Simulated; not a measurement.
# How long does CCSD(T) take for CH3B2F?

CH3B2F has 7 atoms, and is taken here as neutral and with spin multiplicity 1. A run at the CCSD(T)/def2-TZVPP level (166 basis functions) finished in 13 s, on 2 threads of an Intel Xeon 6975P-C (Granite Rapids). Every run below took under a minute.

Neighbour distances include: B–F 1.32 Å, B–C 1.42 to 1.44 Å, B–B 1.72 Å, C–H 1.07 Å. Single points, computed with an electronic-structure code. Settings: def2-TZVPP (166 functions). Hardware for each run: 2 threads of an Intel Xeon 6975P-C (Granite Rapids).

| Method | Energy (hartree) | Correlation energy (hartree) | HOMO–LUMO gap (eV) | Wall time | Notes |
| --- | --- | --- | --- | --- | --- |
| PBE-D4 | −189.31358 | – | – | 1.1 s |  |
| r²SCAN-D4 | −189.44505 | – | – | 1.8 s |  |
| B3LYP-D4 | −189.56074 | – | – | 1.4 s |  |
| PBE0-D4 | −189.33020 | – | 8.09 | 1.6 s |  |
| ωB97M-V | −189.47535 | – | – | 3.6 s |  |
| CCSD(T) | −189.16354 | −0.65570 | – | 13 s | 4 frozen orbitals |

On like hardware and at like settings, r²SCAN-D4 took about 1.7 times as long as PBE-D4, ωB97M-V about 3.4 times and CCSD(T) about 12 times.

The CCSD(T) run was launched with `dft run in.yaml --threads 2 --pin off --events-out ev --progress --plain --max-ram 4352MiB`.

Each time is the wall time of a single run on a host shared with other jobs, which makes it rough. The program was a development build of December 2026, and later builds may differ in speed. Unless noted, its times include a search for a lower state from other starts. The results hold for the settings shown, and need not be converged.
